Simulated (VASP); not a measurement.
# WGaNSeS at 3 levels of theory: results, times and hardware

The system is an interface cell of composition WGaNSeS. A run at the HSE06 level (5 atoms, 6×6×1 k mesh) needed 80 min in VASP, with 1 MPI rank on an Intel Xeon.

Cell: 5 atoms, edges of 3.206, 3.206 and 21.400 Å, angles of 90°, 90° and 120°. Single points with forces and stress, computed with VASP 6.6.1. Settings: no spin polarisation.

| Method | Basis | k mesh | Gap (eV) | Largest force (eV/Å) | Wall time | Hardware | Notes |
| --- | --- | --- | --- | --- | --- | --- | --- |
| PBEsol | PAW (Ga_d, N, S, Se, W_sv), 520 eV | 12×12×1 | 1.79 | 0.127 | 4.6 min | 1 MPI rank, Intel Xeon Platinum 8259CL (Cascade Lake) |  |
| r²SCAN+rVV10 | PAW (Ga_d, N, S, Se, W_sv), 580 eV | 12×12×1 | 1.93 | 0.085 | 18 min | 1 MPI rank, Intel Xeon |  |
| HSE06 | PAW (Ga_d, N, S, Se, W_sv), 520 eV | 6×6×1 | 2.31 | 0.303 | 80 min | 1 MPI rank, Intel Xeon | also fields on a grid |

No ratio to PBEsol is drawn for r²SCAN+rVV10 or HSE06, since the runs differ in hardware and settings. The times of r²SCAN+rVV10 and HSE06 include a first step with PBE, which took 4.4 min and 52 s.

Each step of the HSE06 run was launched with `mpirun -np 1 vasp_std > vasp.out`.

Each time is the wall time of a single run on a host shared with other jobs, which makes it rough. Gaps lie between the cell's highest filled and lowest empty level on the k mesh. Results belong to these settings; their convergence is not shown here.
